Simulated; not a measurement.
Timings for C3H8GaNO: r²SCAN, CCSD(T) and more

C3H8GaNO has 14 atoms, and is taken here as neutral and with spin multiplicity 1. A run at the CCSD(T)/def2-SVP level (142 basis functions) needed 59 s, on 2 threads of an Arm Neoverse V2.

Neighbour distances include: Ga–O 1.82 Å, Ga–N 1.80 Å, Ga–C 1.94 Å, C–O 1.33 Å. Single points, run with an electronic-structure code. Each one ran with 2 threads of an Arm Neoverse V2.

Method   Basis                       Energy (hartree)  Correlation energy (hartree)  Wall time  Notes
MP2      def2-TZVPP (315 functions)  −2172.13925       −1.18214                      15 s       14 frozen orbitals
CCSD(T)  def2-SVP (142 functions)    −2171.47011       −1.05322                      59 s       14 frozen orbitals

No ratio is drawn from the two times, since the runs differ in settings.

Another geometry was used too. Neighbour distances include: Ga–O 1.77 Å, Ga–N 1.85 Å, Ga–C 2.02 Å, C–O 1.35 Å. Single point, run with an electronic-structure code. Settings: def2-SVP (142 functions); no search from other starts. r²SCAN-D4 took 3.6 s on 2 threads of an Arm Neoverse V2. Result: energy −2173.40553 hartree, HOMO–LUMO gap 4.74 eV.

The CCSD(T)/def2-SVP run was launched with:
    dft run input.yaml --threads 2 --pin off --max-ram 5220MiB --events-out events.jsonl --progress --plain --runs-dir runs

Times are wall-clock times, each measured once on a host shared with other jobs, which makes it rough. The program was a development build of December 2026, and later builds may differ in speed. Unless noted, its times include a search for a lower state from other starts. The results hold for the settings shown, and need not be converged.
